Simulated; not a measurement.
# Sr2Si at 8 levels of theory: results, times and hardware

The system is a crystal of composition Sr2Si. A run at the G₀W₀@PBE level (3 atoms, 4×4×4 k mesh) finished in 23 min, on 2 threads of an Arm Neoverse N1.

Cell: 3 atoms, space group Fm-3m, edges of 5.395 Å, angles of 60°, 37.01 Å³ per atom. Single points, run with an electronic-structure code. Settings: no spin polarisation.

| Method | Basis | k mesh | Gap (eV) | Pressure (GPa) | Correlation energy (eV/atom) | Wall time | Hardware | Notes |
| --- | --- | --- | --- | --- | --- | --- | --- | --- |
| PBE | PAW, 420 eV | 6×6×6 | 0.33 | 0.1 | – | 1.5 s | 2 threads, Intel Xeon Platinum 8559C (Emerald Rapids) | also forces, stress, bands on a path and fields on a grid |
| r²SCAN | PAW, 500 eV | 6×6×6 | 0.54 | 0.0 | – | 2.5 s | 2 threads, Intel Xeon Platinum 8559C (Emerald Rapids) | also forces, stress and bands on a path |
| HSE06 | PAW, 420 eV | 4×4×4 | 0.77 | 0.0 | – | 30 s | 2 threads, Intel Xeon Platinum 8559C (Emerald Rapids) | also forces, stress and bands on a path |
| PBE0 | PAW, 420 eV | 4×4×4 | 1.40 | −0.1 | – | 29 s | 2 threads, Intel Xeon Platinum 8559C (Emerald Rapids) | also forces, stress and bands on a path |
| RPA@PBE | norm-conserving potentials, 925 eV | 4×4×4 | – | – | −11.818 | 4.3 min | 1 × NVIDIA H100 + 2 threads, AMD EPYC 7R13 (Zen 3) | response to 182 eV, extrapolated; also fields on a grid |
| G₀W₀@HSE06 | PAW, 420 eV | 4×4×4 | 1.00 | – | – | 10 min | 2 threads, Arm Neoverse N1 | 417 empty bands; screening to 140 eV; contour deformation |
| G₀W₀@PBE | PAW, 420 eV | 4×4×4 | 0.80 | – | – | 23 min | 2 threads, Arm Neoverse N1 | 767 empty bands; screening to 210 eV; contour deformation |

No ratio to PBE is drawn for the higher levels, since the runs differ in hardware or settings. The 1.00 eV of G₀W₀@HSE06 is a quasiparticle gap; its starting point has 0.77 eV.

Starting cell: 3 atoms, space group Fm-3m, edges of 5.399 Å, angles of 60°, 37.10 Å³ per atom. Relaxations of cell and atoms, run with an electronic-structure code. Settings: a 6×6×6 k mesh; no spin polarisation. Hardware for each run: 2 threads of an Intel Xeon Platinum 8559C (Emerald Rapids).

| Method | Basis | Relaxed volume (Å³/atom) | Gap (eV) | Wall time | Notes |
| --- | --- | --- | --- | --- | --- |
| PBEsol | PAW, 420 eV | 35.72 | 0.24 | 2.2 s |  |
| r²SCAN | PAW, 500 eV | 37.01 | 0.54 | 5.6 s | also fields on a grid |

No ratio is drawn from the two times, since the runs differ in settings.

The G₀W₀@PBE run was launched with `dft run input.yaml --threads 2 --pin off --max-ram 3686MiB --backend cpu --events-out ev --progress --plain --runs-dir out`.

Each time is the wall time of a single run on a host shared with other jobs, which makes it rough. Other jobs may have used the GPU too. The program was a development build of December 2026, and later builds may differ in speed. Gaps are read on the k mesh, which can miss the band edges. Results belong to these settings; their convergence is not shown here.
